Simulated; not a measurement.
# The cost of calculations on C5H8FNO

C5H8FNO (SMILES C=C(F)C=C(O)NC) has 16 atoms, and is taken here as neutral and with spin multiplicity 1. A run at the CCSD(T)/def2-SVP level (152 basis functions) needed 2.6 min, on 2 threads of an Intel Xeon at 2.5 GHz (Skylake/Cascade Lake). Every run below took under five minutes.

Neighbour distances include: C–F 1.38 Å, C–O 1.35 Å, C–N 1.36 to 1.44 Å, C–C 1.34 to 1.44 Å. Single points, run with an electronic-structure code. Hardware for each run: 2 threads of an Intel Xeon at 2.5 GHz (Skylake/Cascade Lake).

| Method | Basis | Energy (hartree) | Correlation energy (hartree) | Wall time | Notes |
| --- | --- | --- | --- | --- | --- |
| MP2 | def2-TZVPP (360 functions) | −424.38669 | −1.50661 | 44 s | 8 frozen orbitals |
| CCSD(T) | def2-SVP (152 functions) | −423.68797 | −1.30012 | 2.6 min | 8 frozen orbitals |

No ratio is drawn from the two times, since the runs differ in settings.

Another geometry was used too. Neighbour distances include: C–F 1.37 Å, C–O 1.36 Å, C–N 1.36 to 1.44 Å, C–C 1.33 to 1.43 Å. Single point, run with an electronic-structure code. Settings: def2-SVP (152 functions); no search from other starts. r²SCAN-D4 took 6.6 s on 2 threads of an Intel Xeon at 2.5 GHz (Skylake/Cascade Lake). Result: energy −424.58611 hartree, HOMO–LUMO gap 3.96 eV.

The CCSD(T)/def2-SVP run was launched with `dft run input.yaml --threads 2 --pin off --max-ram 5220MiB --events-out events.jsonl --progress --plain --runs-dir runs`.

Times are wall-clock times, each measured once on a shared host, where other jobs can slow it. The times of the program are those of a development build of December 2026. Unless noted, its times include a search for a lower state from other starts. The results hold for the settings shown, and need not be converged.
